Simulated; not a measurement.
Timings for C2H4N2S: LDA, CCSD(T) and more

C2H4N2S (SMILES NC(N)=C=S) has 9 atoms, and is taken here as neutral and with spin multiplicity 1. A run at the CCSD(T)/def2-TZVPP level (222 basis functions) finished in 2.8 min, on 2 threads of an Arm Neoverse V1. Every run below took under five minutes.

Neighbour distances: C–S 1.56 Å, C–N 1.40 Å, C–C 1.32 Å, N–H 1.01 Å. Single points, computed with an electronic-structure code. Each run used 2 threads of an Arm Neoverse V1.

Method      Basis                       Energy (hartree)  Correlation energy (hartree)  HOMO–LUMO gap (eV)  Dipole (D)  Wall time  Notes
LDA         def2-TZVPP (222 functions)  −583.38285        –                             1.08                –           2.0 s
revPBE-D4   def2-TZVPP (222 functions)  −586.25168        –                             1.19                –           3.1 s
B97M-V      def2-TZVPP (222 functions)  −586.23107        –                             1.65                –           13 s
r²SCAN-D4   def2-TZVPP (222 functions)  −586.21779        –                             1.45                1.86        8.0 s      also forces
HSE06-D4    def2-TZVPP (222 functions)  −585.97841        –                             2.38                –           4.4 s
PBE0-D4     def2-TZVPP (222 functions)  −585.99555        –                             3.15                –           4.0 s
r²SCANh-D4  def2-TZVPP (222 functions)  −586.20326        –                             2.19                –           7.0 s
B2PLYP      def2-TZVPP (222 functions)  −586.06854        –                             –                   –           10 s       9 frozen orbitals
MP2         def2-QZVPP (418 functions)  −585.49889        −0.96299                      –                   –           35 s       9 frozen orbitals
RPA@PBE     def2-TZVPP (222 functions)  −585.88855        −1.43053                      –                   –           9.5 s      9 frozen orbitals
CCSD(T)     def2-TZVPP (222 functions)  −585.48944        −0.97321                      –                   –           2.8 min    9 frozen orbitals

On like hardware and at like settings, B2PLYP/def2-TZVPP took about 5.0 times as long as LDA/def2-TZVPP, RPA@PBE/def2-TZVPP about 4.8 times and CCSD(T)/def2-TZVPP about 85 times. No ratio to LDA/def2-TZVPP is drawn for r²SCAN-D4/def2-TZVPP or MP2/def2-QZVPP, since the runs differ in settings.

The CCSD(T)/def2-TZVPP run was launched with:
    dft run in.yaml --threads 2 --pin off --events-out ev --progress --plain --max-ram 4352MiB

Times are wall-clock times, each measured once on a host shared with other jobs, which makes it rough. The program was a development build of December 2026, and later builds may differ in speed. Unless noted, its times include a search for a lower state from other starts. Results belong to these settings; their convergence is not shown here.
